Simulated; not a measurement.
# Timings for C4H3ClOS: r²SCAN, CCSD(T) and more

C4H3ClOS (SMILES Oc1sccc1Cl) has 10 atoms, and is taken here as neutral and with spin multiplicity 1. A run at the CCSD(T)/def2-SVP level (121 basis functions) needed 23 s, on 2 threads of an Intel Xeon Platinum 8259CL (Cascade Lake). Every run below took under a minute.

Neighbour distances include: C–Cl 1.74 Å, C–S 1.74 to 1.75 Å, C–O 1.35 Å, C–C 1.38 to 1.43 Å. Single points, computed with an electronic-structure code. Each run used 2 threads of an Intel Xeon Platinum 8259CL (Cascade Lake).
- MP2 (def2-TZVPP, 281 functions; 15 frozen orbitals): 17 s; energy −1086.41864 hartree, correlation energy −1.23158 hartree
- CCSD(T) (def2-SVP, 121 functions; 15 frozen orbitals): 23 s; energy −1085.67423 hartree, correlation energy −1.05082 hartree

No ratio is drawn from the two times, since the runs differ in settings.

Another geometry was used too. Neighbour distances include: C–Cl 1.73 Å, C–S 1.73 Å, C–O 1.34 Å, C–C 1.35 to 1.42 Å. Single point, run with an electronic-structure code. Settings: def2-SVP (121 functions); no search from other starts. r²SCAN-D4 took 3.6 s on 2 threads of an Intel Xeon Platinum 8259CL (Cascade Lake). Result: energy −1087.20780 hartree, HOMO–LUMO gap 4.45 eV.

The CCSD(T)/def2-SVP run was launched with `dft run input.yaml --threads 2 --pin off --max-ram 5220MiB --events-out events.jsonl --progress --plain --runs-dir runs`.

Times are wall-clock times, each measured once on a shared host, where other jobs can slow it. The program was a development build of December 2026, and later builds may differ in speed. Unless noted, its times include a search for a lower state from other starts. The results hold for the settings shown, and need not be converged.
